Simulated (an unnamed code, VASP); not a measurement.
# How long does HSE06 take for AmO?

The system is a crystal of composition AmO. A run at the HSE06 level (2 atoms, 6×6×6 k mesh) finished in 58 min in VASP, with 4 MPI ranks on an Intel Xeon Platinum 8375C (Ice Lake).

Cell: 2 atoms, space group Pm-3m, edges of 3.182 Å, angles of 90°, 16.11 Å³ per atom. Single points, run with VASP 6.6.1.

| Method | Basis | k mesh | Gap (eV) | Pressure (GPa) | Net moment (μB) | Wall time | Hardware | Notes |
| --- | --- | --- | --- | --- | --- | --- | --- | --- |
| PBE+U | PAW (Am, O), 600 eV | 10×10×10 | none | −11.1 | – | 3.5 min | 1 MPI rank, AMD EPYC 9R14 (Zen 4) | U = 4 eV on Am; no spin polarisation; also fields on a grid |
| HSE06 | PAW (Am, O), 640 eV | 6×6×6 | none | −8.0 | 7.00 | 58 min | 4 MPI ranks, Intel Xeon Platinum 8375C (Ice Lake) | spin-polarised; also populations |

No ratio is drawn from the two times, since the runs differ in hardware and settings. The time of HSE06 includes a first step with PBE, which took 16 s.

Another cell: 2 atoms, space group Pm-3m, edges of 3.119 Å, angles of 90°, 15.17 Å³ per atom. Single point with forces and stress, run with the unnamed code. Settings: plane waves to 500 eV with PAW; a 12×12×12 k mesh; no spin polarisation. r²SCAN result: no gap, pressure −18.2 GPa.

Each step of the HSE06 run was launched with `mpirun -np 4 vasp_std > vasp.out`.

Each time is the wall time of a single run on a shared host, where other jobs can slow it. The unnamed code was a development build of December 2026. Some runs may not have reached the lowest state. Results belong to these settings; their convergence is not shown here.
